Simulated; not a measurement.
# The cost of calculations on C2HAlN

C2HAlN (SMILES N#C[CH][Al]) has 5 atoms, and is taken here as neutral and with spin multiplicity 2. A run at the MP2/def2-TZVPP level (149 basis functions) finished in 64 s, on 1 thread of an Intel Xeon at 2.5 GHz (Skylake/Cascade Lake).

Neighbour distances: Al–C 2.03 Å, C–N 1.18 Å, C–C 1.38 Å, C–H 1.09 Å. Single points, computed with an electronic-structure code. Settings: unrestricted. Each one ran with 1 thread of an Intel Xeon at 2.5 GHz (Skylake/Cascade Lake).
- PBE0 (def2-TZVPD, 163 functions; also forces): 24 s; energy −373.68593 hartree, dipole 3.80 D
- MP2 (def2-TZVPP, 149 functions; 8 frozen orbitals): 64 s; energy −373.17855 hartree, correlation energy −0.49643 hartree
- CCSD(T) (def2-SVP, 65 functions; 8 frozen orbitals): 23 s; energy −372.91567 hartree, correlation energy −0.46891 hartree

No ratio to PBE0/def2-TZVPD is drawn for MP2/def2-TZVPP or CCSD(T)/def2-SVP, since the runs differ in settings. ⟨S²⟩ of the unrestricted determinant reaches 1.03, against 0.75 for a pure spin state.

Another geometry was used too. Neighbour distances: Al–C 1.92 Å, C–N 1.16 Å, C–C 1.39 Å, C–H 1.09 Å. Single point, run with an electronic-structure code. Settings: def2-SVP (65 functions); unrestricted; no search from other starts. r²SCAN-D4 took 4.8 s on 1 thread of an Intel Xeon at 2.5 GHz (Skylake/Cascade Lake). Result: energy −373.61269 hartree.

The MP2/def2-TZVPP run was launched with `dft run input.yaml --threads 1 --pin off --max-ram 2610MiB --events-out events.jsonl --progress --plain --runs-dir runs`.

Each time is the wall time of a single run on a host shared with other jobs, which makes it rough. The program was a development build of December 2026, and later builds may differ in speed. Unless noted, its times include a search for a lower state from other starts. The results hold for the settings shown, and need not be converged.
